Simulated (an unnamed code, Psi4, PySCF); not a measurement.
# How long does MP2 take for Si2H4Cl?

Si2H4Cl (SMILES [SiH2][SiH2]Cl) has 7 atoms, and is taken here as neutral and with spin multiplicity 2. A run at the MP2/def2-TZVP level (135 basis functions) finished in 2.7 s in the unnamed code, on 1 thread of an Arm Neoverse V2.

Neighbour distances: Si–Cl 2.06 Å, Si–Si 2.32 Å, Si–H 1.48 to 1.49 Å. The geometry need not be a minimum. Single points, computed with PySCF 2.14.0.

| Method | Basis | Energy (hartree) | Correlation energy (hartree) | Dipole (D) | Notes |
| --- | --- | --- | --- | --- | --- |
| BP86 | 6-31G* (62 functions) | −1041.61599 | – | 1.64 | unrestricted |
| HF | cc-pV(T+d)Z (173 functions) | −1039.75633 | – | 1.47 | unrestricted |
| MP2 | cc-pV(D+d)Z (89 functions) | −1040.03460 | −0.31916 | – | 15 frozen orbitals; unrestricted; also forces |
| CCSD(T) | MINAO (31 functions) | −1041.86728 | −0.08906 | – | restricted open-shell; sfX2C |

No ratio to BP86/6-31G* is drawn for MP2/cc-pV(D+d)Z or CCSD(T)/MINAO, since the runs differ in hardware and settings.

The geometry is the same as above. Single points, run with Psi4 1.11. Settings: aug-cc-pVDZ (117 functions); unrestricted.

| Method | Energy (hartree) | Dipole (D) |
| --- | --- | --- |
| PBE | −1041.08650 | 1.35 |
| TPSS | −1041.65968 | 1.37 |
| PBE0 | −1041.18893 | 1.45 |

No ratio to PBE is drawn for TPSS or PBE0, since the runs differ in hardware or settings.

Another geometry was used too. Neighbour distances: Si–Cl 2.09 Å, Si–Si 2.34 Å, Si–H 1.49 to 1.50 Å. Single points, computed with the unnamed code. Settings: def2-TZVP (135 functions); unrestricted. Each one ran with 1 thread of an Arm Neoverse V2.

| Method | Energy (hartree) | Correlation energy (hartree) | Wall time | Notes |
| --- | --- | --- | --- | --- |
| PBE | −1041.11906 | – | 4.5 s |  |
| HF | −1039.73582 | – | 2.5 s |  |
| B3LYP | −1041.67383 | – | 5.7 s |  |
| MP2 | −1040.13434 | −0.39851 | 2.7 s | 15 frozen orbitals |

No ratio to PBE is drawn for B3LYP or MP2, because of searches for a lower state.

The MP2/def2-TZVP run was launched with `dft run input.yaml --threads 1 --pin off --max-ram 3480MiB --events-out events.jsonl --progress --plain --runs-dir runs`.

Each time is the wall time of a single run on a host shared with other jobs, which makes it rough. The times of the unnamed code are those of a development build of December 2026. Unless noted, its times include a search for a lower state from other starts. The results hold for the settings shown, and need not be converged.
